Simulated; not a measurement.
# The cost of calculations on CHNaS

CHNaS has 4 atoms, and is taken here as neutral and with spin multiplicity 1. A run at the CCSD(T)/def2-TZVPP level (119 basis functions) needed 8.5 s, on 2 threads of an Arm Neoverse V2. Every run below took under ten seconds.

Neighbour distances: Na–S 2.61 Å, C–S 1.66 Å, Na–C 2.27 Å, C–H 1.10 Å. Single points, run with an electronic-structure code. Settings: def2-TZVPP (119 functions). Each run used 2 threads of an Arm Neoverse V2.

| Method | Energy (hartree) | Correlation energy (hartree) | HOMO–LUMO gap (eV) | Wall time | Notes |
| --- | --- | --- | --- | --- | --- |
| PBE-D4 | −598.83537 | – | – | 1.2 s |  |
| r²SCAN-D4 | −599.08982 | – | – | 2.6 s |  |
| B3LYP-D4 | −599.20761 | – | – | 1.6 s |  |
| PBE0-D4 | −598.88143 | – | 3.17 | 1.4 s |  |
| ωB97M-V | −599.12026 | – | – | 6.0 s |  |
| CCSD(T) | −598.36246 | −0.54801 | – | 8.5 s | 7 frozen orbitals |

With matching settings and hardware, r²SCAN-D4 took about 2.1 times as long as PBE-D4, ωB97M-V about 4.8 times and CCSD(T) about 6.8 times.

The CCSD(T) run was launched with `dft run in.yaml --threads 2 --pin off --events-out ev --progress --plain --max-ram 4352MiB`.

Each time is the wall time of a single run on a host shared with other jobs, which makes it rough. The times of the program are those of a development build of December 2026. Unless noted, its times include a search for a lower state from other starts. Results belong to these settings; their convergence is not shown here.
